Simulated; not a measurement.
# What PBE and PBE0 cost for C36H26S2

C36H26S2 has 64 atoms, and is taken here with a charge of −1 and with spin multiplicity 2. A run at the PBE0-D4/def2-SVP level (670 basis functions) took 13 s, on one NVIDIA H100 GPU and 2 threads of an AMD EPYC 7R13 (Zen 3).

Neighbour distances: C–S 1.77 Å, C–C 1.40 to 1.48 Å, S–H 1.36 Å, C–H 1.10 Å. Single points, run with an electronic-structure code. Settings: def2-SVP (670 functions); no search from other starts; density fitting. Hardware for each run: one NVIDIA H100 GPU and 2 threads of an AMD EPYC 7R13 (Zen 3).
- PBE-D4 (unrestricted; started from an earlier run): 9.0 s; energy −2180.71493 hartree
- PBE0-D4 (unrestricted): 13 s; energy −2180.89001 hartree
- ωB97X-V (restricted open-shell; scalar-relativistic; also forces): 46 s; energy −2184.62442 hartree

No ratio to PBE-D4 is drawn for PBE0-D4 or ωB97X-V, since the runs differ in settings. The highest filled level lies above zero in at least one run, where the extra charge is then held only by the finite basis.

The PBE0-D4 run was launched with `dft run in.yaml --threads 2 --pin off --events-out ev --progress --plain --max-ram 32768MiB --backend cuda --devices 0, --max-vram 18GiB`.

Each time is the wall time of a single run on a shared host, where other jobs can slow it. Other jobs may have used the GPU too. The program was a development build of December 2026, and later builds may differ in speed. The results hold for the settings shown, and need not be converged.
